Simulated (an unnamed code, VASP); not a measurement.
# InGaAsP: PBEsol and HSE06

The system is a periodic cell of composition InGaAsP. A run at the HSE06 level (64 atoms, 1×1×1 k mesh) took 46 s in the unnamed code, on one NVIDIA GB300 GPU and 8 threads of an Arm Neoverse V2.

Cell: 64 atoms, space group P1, edges of 11.545 Å, angles of 90°, 24.05 Å³ per atom. Single point with forces, populations and analysis of states, run with the unnamed code. Settings: plane waves to 420 eV with PAW; a 1×1×1 k mesh; no spin polarisation. HSE06 took 46 s on one NVIDIA GB300 GPU and 8 threads of an Arm Neoverse V2. Result: gap 1.21 eV, largest force 0.099 eV/Å.

The cell is the same as above. Single point with forces and stress, computed with VASP 6.6.1. Settings: plane waves to 500 eV with PAW (As, Ga_d, In_d, P); a 1×1×1 shifted k mesh; no spin polarisation; PBEsol. Result: gap 1.40 eV, pressure 0.1 GPa, largest force 0.018 eV/Å.

Times are wall-clock times, each measured once on a shared host, where other jobs can slow it. Other jobs may have used the GPU too. The times of the unnamed code are those of a development build of December 2026. Gaps are read on the k mesh, which can miss the band edges. The results hold for the settings shown, and need not be converged.
